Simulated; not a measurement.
# Timings for SnSbNH4O: LDA, CCSD(T) and more

SnSbNH4O has 8 atoms, and is taken here as neutral and with spin multiplicity 1. A run at the CCSD(T)/def2-TZVPP level (218 basis functions) took 4.0 min, on 4 threads of an Arm Neoverse V1.

Neighbour distances include: Sn–Sb 2.99 Å, Sb–O 1.98 Å, Sb–N 2.06 Å, Sn–O 1.99 Å. Single points, computed with an electronic-structure code. Settings: core potential. Hardware for each run: 4 threads of an Arm Neoverse V1.

| Method | Basis | Energy (hartree) | Correlation energy (hartree) | HOMO–LUMO gap (eV) | Dipole (D) | Wall time | Notes |
| --- | --- | --- | --- | --- | --- | --- | --- |
| LDA | def2-TZVPP (218 functions) | −585.29280 | – | 2.92 | – | 1.5 s |  |
| BLYP-D4 | def2-TZVPP (218 functions) | −586.87651 | – | 3.02 | – | 2.5 s |  |
| B97M-V | def2-TZVPP (218 functions) | −586.96834 | – | 3.51 | – | 10 s |  |
| r²SCAN-D4 | def2-TZVPP (218 functions) | −587.10376 | – | 3.53 | 1.86 | 5.5 s | also forces |
| HSE06-D4 | def2-TZVPP (218 functions) | −586.85296 | – | 4.25 | – | 3.8 s |  |
| PBE0-D4 | def2-TZVPP (218 functions) | −586.86292 | – | 5.01 | – | 3.2 s |  |
| ωB97X-V | def2-TZVPP (218 functions) | −586.91238 | – | 9.14 | – | 9.0 s |  |
| PBE-QIDH | def2-TZVPP (218 functions) | −586.44523 | – | – | – | 7.0 s | 10 frozen orbitals |
| MP2 | def2-QZVPP (398 functions) | −585.92829 | −1.61697 | – | – | 19 s | 10 frozen orbitals |
| RPA@PBE | def2-TZVPP (218 functions) | −585.87507 | −1.65079 | – | – | 8.0 s | 10 frozen orbitals |
| CCSD(T) | def2-TZVPP (218 functions) | −585.46328 | −1.16473 | – | – | 4.0 min | 10 frozen orbitals |

With matching settings and hardware, PBE-QIDH/def2-TZVPP took about 4.8 times as long as LDA/def2-TZVPP, RPA@PBE/def2-TZVPP about 5.5 times and CCSD(T)/def2-TZVPP about 160 times. No ratio to LDA/def2-TZVPP is drawn for r²SCAN-D4/def2-TZVPP or MP2/def2-QZVPP, since the runs differ in settings.

The CCSD(T)/def2-TZVPP run was launched with `dft run in.yaml --threads 4 --pin off --events-out ev --progress --plain --max-ram 10444MiB`.

Times are wall-clock times, each measured once on a host shared with other jobs, which makes it rough. The program was a development build of December 2026, and later builds may differ in speed. Unless noted, its times include a search for a lower state from other starts. The results hold for the settings shown, and need not be converged.
